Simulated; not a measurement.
# Al2H3OCl: results and run times by method

Al2H3OCl has 7 atoms, and is taken here as neutral and with spin multiplicity 1. A run at the CCSD(T)/def2-TZVPP level (199 basis functions) finished in 40 s, on 2 threads of an Arm Neoverse V2. Every run below took under a minute.

Neighbour distances: Al–Cl 2.08 Å, Al–O 1.73 to 2.12 Å, Al–H 1.55 to 1.67 Å, O–H 0.96 Å. Single points, run with an electronic-structure code. Settings: def2-TZVPP (199 functions). Each one ran with 2 threads of an Arm Neoverse V2.

| Method | Energy (hartree) | Correlation energy (hartree) | HOMO–LUMO gap (eV) | Wall time | Notes |
| --- | --- | --- | --- | --- | --- |
| PBE-D4 | −1021.68933 | – | – | 2.0 s |  |
| r²SCAN-D4 | −1022.10812 | – | – | 4.2 s |  |
| B3LYP-D4 | −1022.30798 | – | – | 2.7 s |  |
| PBE0-D4 | −1021.77208 | – | 3.36 | 2.9 s |  |
| ωB97M-V | −1022.15584 | – | – | 9.5 s |  |
| CCSD(T) | −1020.74604 | −0.64417 | – | 40 s | 16 frozen orbitals |

On like hardware and at like settings, r²SCAN-D4 took about 2.1 times as long as PBE-D4, ωB97M-V about 4.8 times and CCSD(T) about 20 times.

The CCSD(T) run was launched with `dft run in.yaml --threads 2 --pin off --events-out ev --progress --plain --max-ram 4352MiB`.

Times are wall-clock times, each measured once on a shared host, where other jobs can slow it. The times of the program are those of a development build of December 2026. Unless noted, its times include a search for a lower state from other starts. Results belong to these settings; their convergence is not shown here.
